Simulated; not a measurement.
# What PBEsol and HSE06 cost for C63S

The system is a supercell of composition C63S. A run at the HSE06 level (64 atoms, 1×1×1 shifted k mesh) needed 29 s, on one NVIDIA H100 GPU and 2 threads of an AMD EPYC 7R13 (Zen 3). Every run below took under a minute.

Cell: 64 atoms, edges of 7.108 Å, angles of 90°, 5.61 Å³ per atom. Single point with forces, populations and analysis of states, computed with an electronic-structure code. Settings: plane waves to 420 eV with PAW; a 1×1×1 shifted k mesh; no spin polarisation; symmetry off. HSE06 took 29 s on one NVIDIA H100 GPU and 2 threads of an AMD EPYC 7R13 (Zen 3). Result: largest force 0.332 eV/Å.

At one k point in this cell, the results of HSE06 may be off.

Starting cell: 64 atoms, edges of 7.108 Å, angles of 90°, 5.61 Å³ per atom. Its atoms' positions may differ from those above. Relaxation of the atoms, run with an electronic-structure code. Further output: populations. Settings: plane waves to 420 eV with PAW; a 1×1×1 shifted k mesh; no spin polarisation; symmetry off. PBEsol took 26 s on one NVIDIA H100 GPU and 2 threads of an AMD EPYC 7R13 (Zen 3). Result: gap 0.89 eV.

The HSE06 run was launched with `dft run in.yaml --threads 2 --pin off --max-ram 30400MiB --runs-dir r --events-out ev --progress --plain --backend cuda --devices 0, --max-vram 18GiB`.

Each time is the wall time of a single run on a shared host, where other jobs can slow it. Other jobs may have used the GPU too. The program was a development build of December 2026, and later builds may differ in speed. Gaps lie between the cell's highest filled and lowest empty level on the k mesh. The 1×1×1 mesh is coarse, and a denser one would cost more. Results belong to these settings; their convergence is not shown here.
